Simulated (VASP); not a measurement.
# HfAg2Sn2: results and run times by method

The system is a crystal of composition HfAg2Sn2. A run at the r²SCAN level (5 atoms, 6×6×5 k mesh) took 5.5 min in VASP, with 1 MPI rank on an Intel Xeon 6975P-C (Granite Rapids). Every run below took under ten minutes.

Starting cell: 5 atoms, space group I4/mmm, edges of 4.545, 4.545 and 6.550 Å, angles of 69.7°, 69.7° and 90°, 23.58 Å³ per atom. Relaxation of the atoms, computed with VASP 6.6.1. Settings: plane waves to 520 eV with PAW (Ag, Hf_pv, Sn_d); a 7×7×7 k mesh; no spin polarisation. PBE took 2.5 min with 2 MPI ranks on an Intel Xeon Platinum 8259CL (Cascade Lake). Result: no gap.

Another cell: 5 atoms, space group I4/mmm, edges of 4.583, 4.583 and 6.304 Å, angles of 68.7°, 68.7° and 90°, 22.71 Å³ per atom. Single point with forces, stress and fields on a grid, run with VASP 6.6.1. Settings: plane waves to 520 eV with PAW (Ag, Hf_pv, Sn_d); a 6×6×5 k mesh; no spin polarisation. r²SCAN took 5.5 min with 1 MPI rank on an Intel Xeon 6975P-C (Granite Rapids). Result: no gap, pressure −1.0 GPa, largest force 0.727 eV/Å.

The forces show that the atoms are well away from equilibrium. The time of r²SCAN includes a first step with PBE, which took 76 s.

Each step of the r²SCAN run was launched with `mpirun -np 1 vasp_std > vasp.out`.

Each time is the wall time of a single run on a shared host, where other jobs can slow it. Results belong to these settings; their convergence is not shown here.
